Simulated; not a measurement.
# Timings for Mg8In16S32F: r²SCAN and HSE06

The system is a supercell of composition Mg8In16S32F. A run at the HSE06 level (57 atoms, 1×1×1 shifted k mesh) needed 62 s, on one NVIDIA GB300 GPU and 8 threads of an Arm Neoverse V2. Every run below took under five minutes.

Cell: 57 atoms, edges of 10.759 Å, angles of 90°, 21.85 Å³ per atom. Single points with forces, populations and analysis of states, run with an electronic-structure code. Settings: a 1×1×1 shifted k mesh; spin-polarised; symmetry off. Each one ran with one NVIDIA GB300 GPU and 8 threads of an Arm Neoverse V2.

| Method | Basis | Gap (eV) | Largest force (eV/Å) | Net moment (μB) | Wall time |
| --- | --- | --- | --- | --- | --- |
| r²SCAN | PAW, 500 eV | 0.98 | 0.146 | 1.00 | 11 s |
| HSE06 | PAW, 420 eV | 1.63 | 0.121 | 1.00 | 62 s |

No cost ratio is given, since the runs differ in settings.

The HSE06 run was launched with `dft run in.yaml --threads 8 --pin off --max-ram 118750MiB --runs-dir r --events-out ev --progress --plain --backend cuda --devices 0,`.

Each time is the wall time of a single run on a shared host, where other jobs can slow it. Other jobs may have used the GPU too. The program was a development build of December 2026, and later builds may differ in speed. With spin, its times can include a search for a lower state. Gaps lie between the cell's highest filled and lowest empty level on the k mesh. The results hold for the settings shown, and need not be converged.
